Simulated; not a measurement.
# What HF and r²SCAN cost for MgB2NH2Cl

MgB2NH2Cl has 7 atoms, and is taken here as neutral and with spin multiplicity 1. A run at the r²SCAN-D4/def2-SVP level (88 basis functions) needed 7.2 s, on 1 thread of an AMD EPYC (Zen 3). Every run below took under ten seconds.

Neighbour distances include: Mg–Cl 2.60 Å, B–Cl 1.79 Å, Mg–N 2.59 Å, Mg–B 2.12 Å. Single points, run with an electronic-structure code. Each one ran with 1 thread of an AMD EPYC (Zen 3).

| Method | Basis | Energy (hartree) | Wall time | Notes |
| --- | --- | --- | --- | --- |
| r²SCAN-D4 | def2-SVP (88 functions) | −765.56622 | 7.2 s | no search from other starts |
| HF | STO-3G (35 functions) | −755.37411 | 1.1 s |  |

No cost ratio is given, since the runs differ in settings.

The r²SCAN-D4/def2-SVP run was launched with `dft run input.yaml --threads 1 --pin off --max-ram 2610MiB --events-out events.jsonl --progress --plain --runs-dir runs`.

Times are wall-clock times, each measured once on a shared host, where other jobs can slow it. The program was a development build of December 2026, and later builds may differ in speed. Unless noted, its times include a search for a lower state from other starts. Results belong to these settings; their convergence is not shown here.
